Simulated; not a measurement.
# NiIn31As32: results and run times by method

The system is a supercell of composition NiIn31As32. A run at the HSE06 level (64 atoms, 1×1×1 shifted k mesh) took 2.5 min, on one NVIDIA GB200 GPU and 8 threads of an Arm Neoverse V2. Every run below took under five minutes.

Cell: 64 atoms, edges of 12.175 Å, angles of 90°, 28.20 Å³ per atom. Single point with forces, populations and analysis of states, computed with an electronic-structure code. Settings: plane waves to 420 eV with PAW; a 1×1×1 shifted k mesh; spin-polarised; symmetry off. HSE06 took 2.5 min on one NVIDIA GB200 GPU and 8 threads of an Arm Neoverse V2. Result: largest force 1.190 eV/Å.

At one k point in this cell, the results of HSE06 may be off. The forces show that the atoms are well away from equilibrium.

Starting cell: 64 atoms, edges of 12.175 Å, angles of 90°, 28.20 Å³ per atom. Its atoms' positions may differ from those above. Relaxation of the atoms, run with an electronic-structure code. Further output: populations. Settings: plane waves to 420 eV with PAW; a 1×1×1 shifted k mesh; spin-polarised; symmetry off. PBEsol took 14 s on one NVIDIA GB200 GPU and 8 threads of an Arm Neoverse V2. Result: no gap, net moment 1.00 μB.

The HSE06 run was launched with `dft run in.yaml --threads 8 --pin off --max-ram 118750MiB --runs-dir r --events-out ev --progress --plain --backend cuda --devices 0, --max-vram 170GiB`.

Times are wall-clock times, each measured once on a host shared with other jobs, which makes it rough. Other jobs may have used the GPU too. The program was a development build of December 2026, and later builds may differ in speed. With spin, its times can include a search for a lower state. The 1×1×1 mesh is coarse, and a denser one would cost more. The results hold for the settings shown, and need not be converged.
